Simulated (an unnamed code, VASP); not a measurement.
# TiO2: results and run times by method

The system is a crystal of composition TiO2. A run at the G₀W₀@PBE level (3 atoms, 6×6×6 k mesh) finished in 1.7 min in the unnamed code, on one NVIDIA H100 GPU and 2 threads of an AMD EPYC 7R13 (Zen 3).

Cell: 3 atoms, space group R-3m, edges of 7.192 Å, angles of 24°, 18.07 Å³ per atom. Single points, run with the unnamed code. Settings: no spin polarisation.

| Method | Basis | k mesh | Gap (eV) | Pressure (GPa) | Largest force (eV/Å) | Wall time | Hardware | Notes |
| --- | --- | --- | --- | --- | --- | --- | --- | --- |
| PBE | PAW, 420 eV | 10×10×10 | 2.69 | −0.8 | 0.096 | 3.0 s | 2 threads, AMD EPYC 7R13 (Zen 3) | also forces, stress and bands on a path |
| r²SCAN | PAW, 500 eV | 6×6×6 | 3.07 | −3.4 | 0.444 | 6.1 s | 2 threads, Arm Neoverse V1 | also forces, stress and bands on a path |
| HSE06 | PAW, 420 eV | 6×6×6 | 4.28 | −5.1 | 0.721 | 7.0 min | 2 threads, Arm Neoverse V1 | also forces, stress and bands on a path |
| PBE0 | PAW, 420 eV | 6×6×6 | 5.04 | −5.1 | 0.726 | 22 min | 2 threads, AMD EPYC (Zen 3) | also forces, stress, bands on a path and fields on a grid |
| PBE0 | PAW, 420 eV | 8×8×8 | 5.03 | −5.1 | 0.725 | 87 s | 1 × NVIDIA H100 + 2 threads, AMD EPYC 7R13 (Zen 3) | also forces, stress, bands on a path and fields on a grid |
| G₀W₀@HSE06 | PAW, 420 eV | 6×6×6 | 5.18 | – | – | 95 s | 1 × NVIDIA H100 + 2 threads, AMD EPYC 7R13 (Zen 3) | 161 empty bands; screening to 120 eV; contour deformation |
| G₀W₀@PBE | PAW, 420 eV | 6×6×6 | 4.74 | – | – | 1.7 min | 1 × NVIDIA H100 + 2 threads, AMD EPYC 7R13 (Zen 3) | 401 empty bands; screening to 220 eV; contour deformation |
| G₀W₀@PBEsol | PAW, 420 eV | 6×6×6 | 4.82 | – | – | 1.9 min | 1 × NVIDIA H100 + 2 threads, AMD EPYC 7R13 (Zen 3) | 401 empty bands; screening to 220 eV; contour deformation |

No ratio to PBE is drawn for the higher levels, since the runs differ in hardware and settings. The 5.18 eV of G₀W₀@HSE06 is a quasiparticle gap; its starting point has 4.28 eV.

The starting cell is the same as above. Relaxations of cell and atoms, run with the unnamed code. Settings: no spin polarisation.

| Method | Basis | k mesh | Relaxed volume (Å³/atom) | Gap (eV) | Wall time | Hardware | Notes |
| --- | --- | --- | --- | --- | --- | --- | --- |
| PBE-D3(BJ)+U | PAW, 420 eV | 12×12×12 | 12.76 | 2.92 | 96 s | 2 threads, Arm Neoverse V1 | U = 4 eV on Ti |
| r²SCAN | PAW, 500 eV | 10×10×10 | 13.37 | 3.01 | 1.8 min | 2 threads, Arm Neoverse V1 |  |
| PBE0 | PAW, 420 eV | 6×6×6 | 17.70 | 5.17 | 1.9 min | 1 × NVIDIA H100 + 2 threads, AMD EPYC 7R13 (Zen 3) |  |

No ratio to PBE-D3(BJ)+U is drawn for r²SCAN or PBE0, since the runs differ in hardware or settings.

The cell is the same as at the start above. Single points, run with VASP 6.6.1. Settings: no spin polarisation.

| Method | Basis | k mesh | Gap (eV) | Pressure (GPa) | Largest force (eV/Å) | Hardware | Notes |
| --- | --- | --- | --- | --- | --- | --- | --- |
| PBEsol | PAW (O, Ti_sv), 520 eV | 10×10×10 | 2.64 | −3.9 | 0.385 | 1 MPI rank, Intel Xeon Platinum 8488C (Sapphire Rapids) | also forces and stress |
| r²SCAN | PAW (O, Ti_sv), 520 eV | 10×10×10 | 3.09 | −2.6 | 0.356 | 1 MPI rank, Intel Xeon Platinum 8488C (Sapphire Rapids) | also forces and stress |
| B3LYP | PAW (O, Ti_sv), 520 eV | 3×3×3 | 4.73 | −1.4 | 0.420 | 1 MPI rank, AMD EPYC 7R13 (Zen 3) | also forces, stress and fields on a grid |
| G₀W₀@PBE | PAW (O_GW, Ti_sv_GW), 500 eV | 3×3×3 | 5.49 | – | – | 4 MPI ranks, Intel Xeon Platinum 8259CL (Cascade Lake) | 260 bands; screening to 160 eV; PRECFOCK = Fast |

From PBEsol to r²SCAN the gap goes from 2.64 to 3.09 eV. The 5.49 eV of G₀W₀@PBE is a quasiparticle gap; its starting point has 2.83 eV.

Each step of the G₀W₀@PBE (VASP) run was launched with `mpirun -np 4 vasp_std > vasp.out`.

Times are wall-clock times, each measured once on a host shared with other jobs, which makes it rough. Other jobs may have used the GPU too. The times of the unnamed code are those of a development build of December 2026. Gaps are read on the k mesh, which can miss the band edges. The 3×3×3 mesh is coarse, and a denser one would cost more. Results belong to these settings; their convergence is not shown here.
